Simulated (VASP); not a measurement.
# MgO (Fm-3m) in VASP: notebook

The runs below take MgO through phonons, elastic constants, rigid doping, with PBE, PBEsol.

All numbers are computed with VASP 6.6.1; they aren't measurements. Logs are shortened: lines on timing, memory, paths and dates and some standing lists are left out, and cuts for length are marked.

**Experimental background.**

“Infrared Optical Properties of Ferropericlase (Mg1-xFexO): Experiment and Theory”, 2007, arxiv:0704.2267 reports, for a bulk crystal of MgO at 295 K: high-frequency dielectric constant 2.95 ± 0.1.

From “Electronic structure of alkaline earth and post-transition metal oxides”, 2009, arxiv:0908.1581, for a bulk crystal of MgO: band gap 7.83 eV.

The results are compared with them further down.

## 1. The crystal as given

Symmetry: Fm-3m, No. 225, cubic system. The conventional cell has a = 4.194 Å, b = 4.194 Å, c = 4.194 Å, α = 90.00°, β = 90.00°, γ = 90.00°. Mg (site symmetry m-3m) has 6 O at 2.10 Å as nearest neighbours. O (site symmetry m-3m) is surrounded by 6 Mg at 2.10 Å.

The cell is a database's computed one.

## 2. Phonons, PBE

Contents of INCAR:

```
PREC     = Accurate       # precision mode
ENCUT    = 520            # plane-wave cutoff, eV
EDIFF    = 1E-8           # SCF threshold, eV
ISMEAR   = -1             # smearing method
SIGMA    = 0.05           # smearing width, eV
LREAL    = F              # projectors in reciprocal space
LASPH    = T              # aspherical terms in the spheres
NELM     = 80             # most SCF steps
ALGO     = Normal         # electronic algorithm
ISIF     = 2              # what is computed and relaxed
LWAVE    = F              # write WAVECAR
LCHARG   = F              # write CHGCAR
GGA      = PE             # functional
IBRION   = 8              # ionic algorithm
NSW      = 1              # ionic steps
```

Contents of KPOINTS:

```
regular mesh
0
Gamma
  8 8 8
```

Contents of POSCAR:

```
MgO
1.0
    0.0000000000      2.0970013927      2.0970013927
    2.0970013927      0.0000000000      2.0970013927
    2.0970013927      2.0970013927      0.0000000000
Mg O
1 1
Direct
    0.0000000000      0.0000000000      0.0000000000
    0.5000000000      0.5000000000      0.5000000000
```

Potentials or basis: VASP PAW PBE potentials, release 64 (Mg, O).

Run with:

```bash
> cat potpaw_PBE.64/Mg/POTCAR potpaw_PBE.64/O/POTCAR > POTCAR
> mpirun -np 1 vasp_std > vasp.out
```

OUTCAR:

```text
PREC = Accurate
   ENCUT = 520
   EDIFF = 1E-8
   ISMEAR = -1
   LREAL = F
   LASPH = T
   NELM = 80
   ISIF = 2
   GGA = PE
   IBRION = 8
   NSW = 1

 ion  position               nearest neighbor table
   1  0.000  0.000  0.000-   2 2.10   2 2.10   2 2.10   2 2.10   2 2.10   2 2.10
   2  0.500  0.500  0.500-   1 2.10   1 2.10   1 2.10   1 2.10   1 2.10   1 2.10

  LATTYP: Found a face centered cubic cell.
 ALAT       =     4.1940027854

  Lattice vectors:

 A1 = (   0.0000000000,   2.0970013927,   2.0970013927)
 A2 = (   2.0970013927,   0.0000000000,   2.0970013927)
 A3 = (   2.0970013927,   2.0970013927,   0.0000000000)

Analysis of symmetry for initial positions (statically):
=====================================================================
 Subroutine PRICEL returns:
 Original cell was already a primitive cell.

 Routine SETGRP: Setting up the symmetry group for a
 face centered cubic supercell.

 Subroutine GETGRP returns: Found 48 space group operations
 (whereof 48 operations were pure point group operations)
 out of a pool of 48 trial point group operations.

The static configuration has the point symmetry O_h .

Analysis of symmetry for dynamics (positions and initial velocities):
=====================================================================
 Subroutine PRICEL returns:
 Original cell was already a primitive cell.

 Routine SETGRP: Setting up the symmetry group for a
 face centered cubic supercell.

 Subroutine GETGRP returns: Found 48 space group operations
 (whereof 48 operations were pure point group operations)
 out of a pool of 48 trial point group operations.

The dynamic configuration has the point symmetry O_h .

 Subroutine INISYM returns: Found 48 space group operations
 (whereof 48 operations are pure point group operations),
 and found     1 'primitive' translations

----------------------------------------------------------------------------------------

                                     Primitive cell

  volume of cell :      18.4428

  direct lattice vectors                    reciprocal lattice vectors
     0.000000000  2.097001393  2.097001393    -0.238435702  0.238435702  0.238435702
     2.097001393  0.000000000  2.097001393     0.238435702 -0.238435702  0.238435702
     2.097001393  2.097001393  0.000000000     0.238435702  0.238435702 -0.238435702

  length of vectors
     2.965607810  2.965607810  2.965607810     0.412982751  0.412982751  0.412982751

  position of ions in fractional coordinates (direct lattice)
     0.000000000  0.000000000  0.000000000
     0.500000000  0.500000000  0.500000000

  ion indices of the primitive-cell ions
   primitive index   ion index
                 1           1
                 2           2

----------------------------------------------------------------------------------------

 KPOINTS: regular mesh

Automatic generation of k-mesh.
 Grid dimensions read from file:
 generate k-points for:    8    8    8

 Generating k-lattice:

  Cartesian coordinates                     Fractional coordinates (reciprocal lattice)
    -0.029804463  0.029804463  0.029804463     0.125000000  0.000000000  0.000000000
     0.029804463 -0.029804463  0.029804463     0.000000000  0.125000000  0.000000000
     0.029804463  0.029804463 -0.029804463     0.000000000  0.000000000  0.125000000

  Length of vectors
     0.051622844  0.051622844  0.051622844

  Shift w.r.t. Gamma in fractional coordinates (k-lattice)
     0.000000000  0.000000000  0.000000000

 Subroutine IBZKPT returns following result:
[... 73 lines left out ...]
   LORBIT       =      0    0 simple, 1 ext, 2 COOP (PROOUT), +10 PAW based schemes
   GGA     = PE    functional components
   LHFCALC =     F    Hartree Fock is set to
   AEXX    =    0.0000 exact exchange contribution
   IVDW    =     0    specifies the selected vdW correction
   LEPSILON=     F    determine dielectric tensor
   LRPA    =     F    only Hartree local field effects (RPA)
 non-spin polarized calculation
  energy-cutoff  :      520.00
  volume of cell :       18.44
 maximum number of plane-waves:       531
 NGX is ok and might be reduce to    24
   NGX = 11   NGY = 11   NGZ = 11

--------------------------------------- Ionic step        1  -------------------------------------------

 number of electron       8.0000004 magnetization

 Free energy of the ion-electron system (eV)
  ---------------------------------------------------
  ext. energy  EPLUGINS =         0.00000000
  ---------------------------------------------------
  free energy    TOTEN  =       -11.89767293 eV

  energy without entropy =      -11.89767293  energy(sigma->0) =      -11.89767293

 E-fermi :   4.3397     XC(G=0): -11.1399

 val. band max:        3.2843991742   @ k =   0.0000   0.0000   0.0000
 cond. band min:       8.1373378718   @ k =   0.0000   0.0000   0.0000
 fundamental gap:      4.8529386976
 Fermi energy:         4.3396866512

 k-point     1 :       0.0000    0.0000    0.0000
  band No.  band energies     occupation
      1     -14.0458      2.00000
      2       3.2844      2.00000
      3       3.2844      2.00000
      4       3.2844      2.00000
      5       8.1373      0.00000
      6      19.1572      0.00000
      7      19.1572      0.00000
      8      19.1572      0.00000
[... 243 lines left out ...]
 k-point    24 :      -0.3750    0.2500    0.1250
  band No.  band energies     occupation
      1     -12.5745      2.00000
      2      -0.7655      2.00000
      3       1.3216      2.00000
      4       2.2808      2.00000
      5      13.0488      0.00000
      6      15.6089      0.00000
      7      16.9145      0.00000
      8      20.3419      0.00000

 [... further k-points ...]
[... 5 lines left out ...]
  --------------------------------------------------------------------------------------
  -------------------------------------------------------------------------------------
  Total        0.7125490      0.7125490      0.7125490      0.0000000      0.0000000      0.0000000
  in kB       61.9012152     61.9012152     61.9012152      0.0000000      0.0000000      0.0000000
  external PRESSURE =      61.9012152 kB  Pullay stress =       0.0000000 kB

 VOLUME and BASIS-vectors are now :
 -----------------------------------------------------------------------------
  energy-cutoff  :      520.00
  volume of cell :       18.44
      direct lattice vectors                 reciprocal lattice vectors
     0.000000000  2.097001393  2.097001393    -0.238435702  0.238435702  0.238435702
     2.097001393  0.000000000  2.097001393     0.238435702 -0.238435702  0.238435702
     2.097001393  2.097001393  0.000000000     0.238435702  0.238435702 -0.238435702

 POSITION                                       TOTAL-FORCE (eV/Angst)
 -----------------------------------------------------------------------------------
      0.00000      0.00000      0.00000         0.000000     -0.000000      0.000000
      2.09700      2.09700      2.09700        -0.000000      0.000000      0.000000
 -----------------------------------------------------------------------------------
    total drift:                               -0.000000     -0.000000      0.000000

  FREE ENERGIE OF THE ION-ELECTRON SYSTEM (eV)
  ---------------------------------------------------
  free  energy   TOTEN  =       -11.8976729279 eV

  energy  without entropy=      -11.8976729279  energy(sigma->0) =      -11.89767293

[... ionic steps 2 to 3 ...]

--------------------------------------- Ionic step        4  -------------------------------------------

------------------------ aborting loop because EDIFF is reached ----------------------------------------

[... ionic steps 5 to 6 ...]

--------------------------------------- Ionic step        7  -------------------------------------------

 Free energy of the ion-electron system (eV)
  ---------------------------------------------------
  ---------------------------------------------------
  free energy    TOTEN  =        -0.36001736 eV

  energy without entropy =       -0.36001736

------------------------ aborting loop because EDIFF is reached ----------------------------------------

 INTERNAL STRAIN TENSOR  FOR ION    2  DIRECTION 1   (eV/Angst):
 -----------------------------------------------------------------------------
    -0.00546 -0.00000  0.00000
     0.00000  0.00698  0.00000
     0.00000  0.00000  0.00698

 INTERNAL STRAIN TENSOR FOR ION    2 for displacements in x,y,z  (eV/Angst):
          X           Y           Z          XY          YZ          ZX
  --------------------------------------------------------------------------------
  x     0.00000     0.00000     0.00000     0.00000     0.00000     0.00000
  y     0.00000     0.00000     0.00000     0.00000     0.00000     0.00000
  z     0.00000     0.00000     0.00000     0.00000     0.00000     0.00000

 SECOND DERIVATIVES (NOT SYMMETRIZED)
 ------------------------------------
               1X          1Y          1Z          2X          2Y          2Z
  1X    -5.884877    0.000000    0.000000    5.884877    0.000000    0.000000
  1Y     0.000000   -5.884877    0.000000    0.000000    5.884877    0.000000
  1Z     0.000000    0.000000   -5.884877    0.000000    0.000000    5.884877
  2X     5.898170    0.000000    0.000000   -5.898170    0.000000    0.000000
  2Y     0.000000    5.898170    0.000000    0.000000   -5.898170    0.000000
  2Z     0.000000    0.000000    5.898170    0.000000    0.000000   -5.898170

 Eigenvectors and eigenvalues of the dynamical matrix
 ----------------------------------------------------

   1 f  =   12.217623 THz    76.765590 2PiTHz  407.536039 cm-1    50.528006 meV
             X         Y         Z           dx          dy          dz
      0.000000  0.000000  0.000000    -0.111137    0.618921    0.031916
      2.097001  2.097001  2.097001     0.137131   -0.763683   -0.039381
[... 21 lines left out ...]
   6 f/i=    0.006742 THz     0.042363 2PiTHz    0.224899 cm-1     0.027884 meV
             X         Y         Z           dx          dy          dz
      0.000000  0.000000  0.000000    -0.110185   -0.760009    0.117529
      2.097001  2.097001  2.097001    -0.089299   -0.615943    0.095251

--------------------------------------------------------------------------------------------------------

 ELASTIC MODULI CONTR FROM IONIC RELAXATION (kBar)
 Direction    XX          YY          ZZ          XY          YZ          ZX
 --------------------------------------------------------------------------------
 XX           0.0000      0.0000      0.0000      0.0000      0.0000      0.0000
 YY           0.0000      0.0000      0.0000      0.0000      0.0000      0.0000
 ZZ           0.0000      0.0000      0.0000      0.0000      0.0000      0.0000
 XY           0.0000      0.0000      0.0000      0.0000      0.0000      0.0000
 YZ           0.0000      0.0000      0.0000      0.0000      0.0000      0.0000
 ZX           0.0000      0.0000      0.0000      0.0000      0.0000      0.0000
 --------------------------------------------------------------------------------
```

Run time: 23 s. Hardware: 1 thread of Intel Xeon Platinum 8488C (Sapphire Rapids), shared host; peak memory 0.17 GiB.

Results:

```
Highest phonon frequency at Γ, LO-TO splitting left out : 408 cm⁻¹
```

Phonon frequencies in cm⁻¹ (negative: imaginary):
```csv
q point,frequencies
"(0.000, 0.000, 0.000)",0 0 0 408 408 408
```

Caveat: the atoms weren't relaxed first, which shifts response properties.

## 3. Phonons, PBEsol

Contents of INCAR:

```
SYSTEM = MgO
ALGO = Normal
EDIFF = 1E-8
ENCUT = 520
GGA = PS
IBRION = 8
ISIF = 2
ISMEAR = 0
LASPH = .True.
LCHARG = .False.
LEPSILON = .True.
LREAL = .False.
LWAVE = .False.
NELM = 80
NSW = 1
PREC = Accurate
SIGMA = 0.01
```

Contents of KPOINTS:

```
k-points
0
Gamma
  8 8 8
  0 0 0
```

POSCAR is that of step 2.

Potentials or basis: VASP PAW PBE potentials, release 64 (Mg, O).

Run with:

```bash
> cat potpaw_PBE.64/Mg/POTCAR potpaw_PBE.64/O/POTCAR > POTCAR
> mpirun -np 1 vasp_std > vasp.out
```

OUTCAR:

```text
SYSTEM = MgO
   EDIFF = 1E-8
   ENCUT = 520
   GGA = PS
   IBRION = 8
   ISIF = 2
   ISMEAR = 0
   LASPH = .True.
   LEPSILON = .True.
   LREAL = .False.
   NELM = 80
   NSW = 1
   PREC = Accurate

 ion  position               nearest neighbor table
   1  0.000  0.000  0.000-   2 2.10   2 2.10   2 2.10   2 2.10   2 2.10   2 2.10
   2  0.500  0.500  0.500-   1 2.10   1 2.10   1 2.10   1 2.10   1 2.10   1 2.10

  LATTYP: Found a face centered cubic cell.
 ALAT       =     4.1940027854

  Lattice vectors:

 A1 = (   0.0000000000,   2.0970013927,   2.0970013927)
 A2 = (   2.0970013927,   0.0000000000,   2.0970013927)
 A3 = (   2.0970013927,   2.0970013927,   0.0000000000)

Analysis of symmetry for initial positions (statically):
[... 569 lines left out ...]
  z     0.00000     0.00000     0.00000     0.00000     0.00000     0.00000

 SECOND DERIVATIVES (NOT SYMMETRIZED)
 ------------------------------------
               1X          1Y          1Z          2X          2Y          2Z
  1X    -5.770467    0.000000    0.000000    5.770467    0.000000    0.000000
  1Y     0.000000   -5.770467    0.000000    0.000000    5.770467    0.000000
  1Z     0.000000    0.000000   -5.770467    0.000000    0.000000    5.770467
  2X     5.783999    0.000000    0.000000   -5.783999    0.000000    0.000000
  2Y     0.000000    5.783999    0.000000    0.000000   -5.783999    0.000000
  2Z     0.000000    0.000000    5.783999    0.000000    0.000000   -5.783999

 Eigenvectors and eigenvalues of the dynamical matrix
 ----------------------------------------------------

   1 f  =   12.098591 THz    76.017687 2PiTHz  403.565547 cm-1    50.035728 meV
             X         Y         Z           dx          dy          dz
      0.000000  0.000000  0.000000    -0.431918   -0.392199    0.236726
      2.097001  2.097001  2.097001     0.532964    0.483952   -0.292108
[... 21 lines left out ...]
   6 f/i=    0.006931 THz     0.043548 2PiTHz    0.231189 cm-1     0.028664 meV
             X         Y         Z           dx          dy          dz
      0.000000  0.000000  0.000000     0.311771   -0.639231   -0.312681
      2.097001  2.097001  2.097001     0.252662   -0.518038   -0.253399

--------------------------------------------------------------------------------------------------------

 MACROSCOPIC STATIC DIELECTRIC TENSOR IONIC CONTRIBUTION
 ------------------------------------------------------
           6.529953    -0.000000     0.000000
          -0.000000     6.529953     0.000000
           0.000000     0.000000     6.529953
 ------------------------------------------------------

 ELASTIC MODULI CONTR FROM IONIC RELAXATION (kBar)
 Direction    XX          YY          ZZ          XY          YZ          ZX
 --------------------------------------------------------------------------------
 XX           0.0000      0.0000      0.0000      0.0000      0.0000      0.0000
 YY           0.0000      0.0000      0.0000      0.0000      0.0000      0.0000
 ZZ           0.0000      0.0000      0.0000      0.0000      0.0000      0.0000
 XY           0.0000      0.0000      0.0000      0.0000      0.0000      0.0000
 YZ           0.0000      0.0000      0.0000      0.0000      0.0000      0.0000
 ZX           0.0000      0.0000      0.0000      0.0000      0.0000      0.0000
 --------------------------------------------------------------------------------

 PIEZOELECTRIC TENSOR IONIC CONTR  for field in x, y, z        (C/m^2)
          XX          YY          ZZ          XY          YZ          ZX
  --------------------------------------------------------------------------------
  x     0.00000     0.00000     0.00000     0.00000     0.00000     0.00000
  y     0.00000     0.00000     0.00000     0.00000     0.00000     0.00000
  z     0.00000     0.00000     0.00000     0.00000     0.00000     0.00000
```

OSZICAR:

```text
N       E                     dE             d eps       ncg     rms          rms(c)
DAV:   1     0.160343773163E+02    0.16034E+02   -0.49297E+03   536   0.884E+02
DAV:   2    -0.134399585408E+02   -0.29474E+02   -0.29070E+02   576   0.151E+02
DAV:   3    -0.138991730706E+02   -0.45921E+00   -0.45921E+00   560   0.211E+01
[... 124 lines left out ...]
RMM:   6    -0.357507096257E+00   -0.51515E-07   -0.67456E-08  1558   0.275E-03    0.863E-04
RMM:   7    -0.357498680168E+00    0.84161E-05   -0.61383E-09  1579   0.955E-04    0.101E-04
RMM:   8    -0.357498984566E+00   -0.30440E-06   -0.19127E-10  1491   0.118E-04    0.194E-05
RMM:   9    -0.357499027894E+00   -0.43328E-07   -0.87700E-11  1623   0.469E-05    0.237E-06
RMM:  10    -0.357499041900E+00   -0.14006E-07   -0.12443E-10  1385   0.118E-05    0.654E-07
RMM:  11    -0.357499042903E+00   -0.10029E-08    0.10946E-11   943   0.955E-06    0.456E-08
 Linear response finished
```

It took 63 s on 1 thread of Intel Xeon Platinum 8488C (Sapphire Rapids), shared host; peak memory 0.17 GiB.

What came out:

* Electronic dielectric tensor (diagonal): 3.15
* Born charges (mean of the diagonal): Mg +1.96; O -1.96 e
* Highest phonon frequency at Γ, LO-TO splitting left out: 404 cm⁻¹

Phonon frequencies in cm⁻¹ (negative: imaginary):
| q point | frequencies |
| --- | --- |
| (0.000, 0.000, 0.000) | 0 0 0 404 404 404 |

Electronic dielectric tensor:
```
3.15 0.00 0.00
0.00 3.15 0.00
0.00 0.00 3.15
```

Born effective charge tensors (e):
atom 1, Mg
```
1.96 0.00 0.00
0.00 1.96 0.00
0.00 0.00 1.96
```
atom 2, O
```
-1.96  0.00  0.00
 0.00 -1.96  0.00
 0.00  0.00 -1.96
```

Caveat: the atoms weren't relaxed first, which shifts response properties; the PAW data sets were made with another functional, which shifts forces and pressure a little.

## 4. Elastic constants, PBEsol

Contents of INCAR:

```
SYSTEM = MgO
  ALGO = Normal
  EDIFF = 1E-8
  ENCUT = 600
  GGA = PS
  IBRION = 6
  ISIF = 3
  ISMEAR = 0
  LASPH = .True.
  LCHARG = .False.
  LREAL = .False.
  LWAVE = .False.
  NBANDS = 11
  NELM = 80
  NFREE = 2
  NSW = 1
  POTIM = 0.015
  PREC = Accurate
  SIGMA = 0.01
```

KPOINTS is that of step 3.

POSCAR is that of step 3.

Run with:

```bash
> cat potpaw_PBE.64/Mg/POTCAR potpaw_PBE.64/O/POTCAR > POTCAR
> mpirun -np 1 vasp_std > vasp.out
```

It took 1.9 min on 1 thread of Intel Xeon Platinum 8488C (Sapphire Rapids), shared host; peak memory 0.21 GiB.

The run converged. Its results:

* Elastic constants C11, C12, C44: 315, 94, 148 GPa
* Voigt bulk modulus: 167 GPa
* Highest phonon frequency at Γ, LO-TO splitting left out: 404 cm⁻¹

Phonon frequencies in cm⁻¹ (negative: imaginary):
```tsv
q point	frequencies
(0.000, 0.000, 0.000)	0 0 0 404 404 404
```

Elastic tensor in Voigt notation (GPa, in the Cartesian axes of the cell as first typed):
```
315  94  94   0   0   0
 94 315  94   0   0   0
 94  94 315   0   0   0
  0   0   0 148   0   0
  0   0   0   0 148   0
  0   0   0   0   0 148
```

Clamped-ion elastic tensor (GPa):
```
315  94  94   0   0   0
 94 315  94   0   0   0
 94  94 315   0   0   0
  0   0   0 148   0   0
  0   0   0   0 148   0
  0   0   0   0   0 148
```

Pressure term: the cell is under a pressure of 1.6 GPa, the mean of the first three numbers on OUTCAR's first "in kB" line. That line isn't among those quoted here. With IBRION = 6, VASP's tables follow a convention in which the nine constants of the upper-left block (C11, C12, …, C33) lack the cell's pressure, while stability, moduli and sound speeds follow from the slopes of stress against strain, which include it. So 1.6 GPa was added to those nine, and the others, such as C44, are unchanged. That makes C11 315 GPa in place of 314, and the Voigt bulk modulus 167 GPa in place of 166.

Caveat: the cell is under stress, which shifts elastic constants; the PAW data sets were made with another functional, which shifts forces and pressure a little.

(Part 1 of 2 ends here.)
